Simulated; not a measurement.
# Timings for Cd6Se6: PBE and r²SCAN

Cd6Se6 has 12 atoms, and is taken here as neutral and with spin multiplicity 1. A run at the r²SCAN-D4/def2-SVP level (378 basis functions) took 21 s, on 4 threads of an Intel Xeon Platinum 8488C (Sapphire Rapids), building on an earlier run.

Neighbour distances: Cd–Cd 2.83 to 3.49 Å, Cd–Se 2.55 to 3.22 Å, Se–Se 2.38 to 2.41 Å. Single points, computed with an electronic-structure code. Settings: def2-SVP (378 functions); no search from other starts; core potential; started from an earlier run. Each run used 4 threads of an Intel Xeon Platinum 8488C (Sapphire Rapids).
- PBE-D4: 12 s; energy −15412.21807 hartree, HOMO–LUMO gap 1.07 eV
- r²SCAN-D4 (also forces): 21 s; energy −15414.63015 hartree, HOMO–LUMO gap 1.25 eV, dipole 2.33 D

No ratio is drawn from the two times, since the runs differ in settings.

The r²SCAN-D4 run was launched with `dft run in.yaml --threads 4 --pin off --events-out ev --progress --plain --max-ram 6963MiB`.

Each time is the wall time of a single run on a host shared with other jobs, which makes it rough. The times of the program are those of a development build of December 2026. Results belong to these settings; their convergence is not shown here.
